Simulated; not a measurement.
# C3H5GaMg at 2 levels of theory: results, times and hardware

C3H5GaMg has 10 atoms, and is taken here as neutral and with spin multiplicity 1. A run at the r²SCAN-D4/def2-SVP level (117 basis functions) finished in 4.5 s, on 2 threads of an Intel Xeon at 2.5 GHz (Skylake/Cascade Lake).

Neighbour distances include: Mg–Ga 2.66 Å, Ga–C 2.12 Å, Mg–C 2.70 Å, C–C 1.34 to 1.50 Å. Single points, run with an electronic-structure code. Each run used 2 threads of an Intel Xeon at 2.5 GHz (Skylake/Cascade Lake).

| Method | Basis | Energy (hartree) | HOMO–LUMO gap (eV) | Wall time | Notes |
| --- | --- | --- | --- | --- | --- |
| r²SCAN-D4 | def2-SVP (117 functions) | −2241.68740 | 1.91 | 4.5 s | no search from other starts |
| HF | STO-3G (47 functions) | −2212.97110 | – | 3.3 s |  |

No cost ratio is given, since the runs differ in settings.

The r²SCAN-D4/def2-SVP run was launched with `dft run input.yaml --threads 2 --pin off --max-ram 4350MiB --events-out events.jsonl --progress --plain --runs-dir runs`.

Each time is the wall time of a single run on a host shared with other jobs, which makes it rough. The times of the program are those of a development build of December 2026. Unless noted, its times include a search for a lower state from other starts. The results hold for the settings shown, and need not be converged.
